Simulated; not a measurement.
What HF and r²SCAN cost for C2H10Si3

C2H10Si3 (SMILES [SiH3][SiH]1C[SiH2]C1) has 15 atoms, and is taken here as neutral and with spin multiplicity 1. A run at the r²SCAN-D4/def2-SVP level (132 basis functions) took 5.1 s, on 2 threads of an Arm Neoverse N1. Every run below took under ten seconds.

Neighbour distances: Si–Si 2.31 Å, Si–C 1.92 to 1.93 Å, Si–H 1.46 to 1.48 Å, C–H 1.09 Å. Single points, run with an electronic-structure code. Each run used 2 threads of an Arm Neoverse N1.

Method     Basis                     Energy (hartree)  Wall time  Notes
r²SCAN-D4  def2-SVP (132 functions)  −950.23548        5.1 s      no search from other starts
HF         STO-3G (47 functions)     −937.48785        0.40 s

No cost ratio is given, since the runs differ in settings.

The r²SCAN-D4/def2-SVP run was launched with:
    dft run input.yaml --threads 2 --pin off --max-ram 4350MiB --events-out events.jsonl --progress --plain --runs-dir runs

Times are wall-clock times, each measured once on a host shared with other jobs, which makes it rough. The program was a development build of December 2026, and later builds may differ in speed. Unless noted, its times include a search for a lower state from other starts. The results hold for the settings shown, and need not be converged.
